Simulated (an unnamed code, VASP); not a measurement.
BaMg2P2 at 2 levels of theory: results, times and hardware

The system is a crystal of composition BaMg2P2. A relaxation of cell and atoms at the r²SCAN+rVV10 level (10 atoms, 4×4×4 k mesh) needed 48 s in the unnamed code, on 4 threads of an Arm Neoverse V2.

Starting cell: 10 atoms, space group I4/mcm, edges of 6.826 Å, angles of 105.3°, 105.3° and 118.1°, 24.06 Å³ per atom. Relaxation of cell and atoms, run with the unnamed code. Settings: plane waves to 500 eV with PAW; a 4×4×4 k mesh; no spin polarisation. r²SCAN+rVV10 took 48 s on 4 threads of an Arm Neoverse V2. Result: relaxed volume 25.48 Å³/atom, gap 0.76 eV.

The cell is the same as at the start above. Single point with forces and stress, run with VASP 6.6.1. Settings: plane waves to 600 eV with PAW (Ba_sv, Mg, P); a 4×4×4 k mesh; no spin polarisation; PBEsol with 1 MPI rank on an AMD EPYC 7R13 (Zen 3). Result: gap 0.02 eV, pressure 0.4 GPa, largest force 0.015 eV/Å.

A busy host probably lengthened the run of PBEsol.

The r²SCAN+rVV10 run was launched with:
    dft run input.yaml --threads 4 --pin off --max-ram 4608MiB --backend cpu --events-out ev --progress --plain --runs-dir out

Times are wall-clock times, each measured once on a host shared with other jobs, which makes it rough. The unnamed code was a development build of December 2026, and later builds may differ in speed. Gaps are read on the k mesh, which can miss the band edges. The results hold for the settings shown, and need not be converged.
